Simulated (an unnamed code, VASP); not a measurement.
# W3Se6: results and run times by method

The system is a slab of composition W3Se6. A run at the HSE06 level (9 atoms, 6×6×1 k mesh) finished in 60 min in VASP, with 4 MPI ranks on an Intel Xeon Platinum 8559C (Emerald Rapids).

Cell: 9 atoms, edges of 3.283, 3.283 and 34.316 Å, angles of 90°, 90° and 120°. Single points with forces, stress, bands on a path and fields on a grid, run with VASP 6.6.1. Settings: plane waves to 520 eV with PAW (Se, W_sv); no spin polarisation.
- PBE-D3(BJ) (6×6×1 mesh): 72 s with 4 MPI ranks on an Intel Xeon Platinum 8559C (Emerald Rapids); gap 1.09 eV, largest force 0.006 eV/Å
- r²SCAN (12×12×1 mesh): 21 min with 4 MPI ranks on an Intel Xeon Platinum 8375C (Ice Lake); gap 1.22 eV, largest force 0.378 eV/Å
- HSE06 (6×6×1 mesh; PRECFOCK = Fast): 60 min with 4 MPI ranks on an Intel Xeon Platinum 8559C (Emerald Rapids); gap 1.60 eV, largest force 0.649 eV/Å

On like hardware and at like settings, HSE06 took about 50 times as long as PBE-D3(BJ). No ratio to PBE-D3(BJ) is drawn for r²SCAN, since the runs differ in hardware and settings. From PBE-D3(BJ) to HSE06 the gap goes from 1.09 to 1.60 eV. The time of HSE06 includes a first step with PBE, which took 46 s. A busy host probably lengthened the run of r²SCAN.

Another structure of this composition, at the start: 9 atoms, edges of 3.281, 3.281 and 52.337 Å, angles of 90°, 90° and 120°. Relaxations of the atoms and part of the cell, computed with the unnamed code. Settings: a 12×12×1 k mesh; no spin polarisation. Hardware for each run: 8 threads of an Intel Xeon Platinum 8488C (Sapphire Rapids).
- LDA (plane waves to 420 eV with PAW (an earlier set)): gap 1.10 eV
- r²SCAN-D3(BJ) (plane waves to 500 eV with PAW (an earlier set)): gap 1.35 eV

Each step of the HSE06 run was launched with `mpirun -np 4 vasp_std > vasp.out`.

Times are wall-clock times, each measured once on a shared host, where other jobs can slow it. Gaps lie between the cell's highest filled and lowest empty level on the k mesh. Results belong to these settings; their convergence is not shown here.
